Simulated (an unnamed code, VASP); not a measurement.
# Mo7 at 2 levels of theory: results, times and hardware

The system is a slab of composition Mo7. A run at the r²SCAN level (7 atoms, 15×15×1 k mesh) finished in 55 s in the unnamed code, on 2 threads of an Intel Xeon at 2.3 GHz.

Starting cell: 7 atoms, edges of 3.135, 3.135 and 21.405 Å, angles of 90°. Relaxation of the atoms, run with VASP 6.6.1. Settings: plane waves to 520 eV with PAW (Mo_sv); a 16×16×1 k mesh; no spin polarisation; PBEsol. Result: no gap.

A busy host probably lengthened the run of PBEsol.

Another structure of this composition: 7 atoms, edges of 3.151, 2.729 and 29.368 Å, angles of 90°, 90° and 54.7°. Single point with forces, run with the unnamed code. Settings: plane waves to 500 eV with PAW; a 15×15×1 k mesh; no spin polarisation. r²SCAN took 55 s on 2 threads of an Intel Xeon at 2.3 GHz. Result: no gap, largest force 0.700 eV/Å.

The forces show that the atoms are well away from equilibrium.

The r²SCAN run was launched with `dft run input.yaml --threads 2 --pin off --max-ram 4096MiB --backend cpu --events-out ev --progress --plain --runs-dir out`.

Times are wall-clock times, each measured once on a shared host, where other jobs can slow it. The times of the unnamed code are those of a development build of December 2026. Results belong to these settings; their convergence is not shown here.
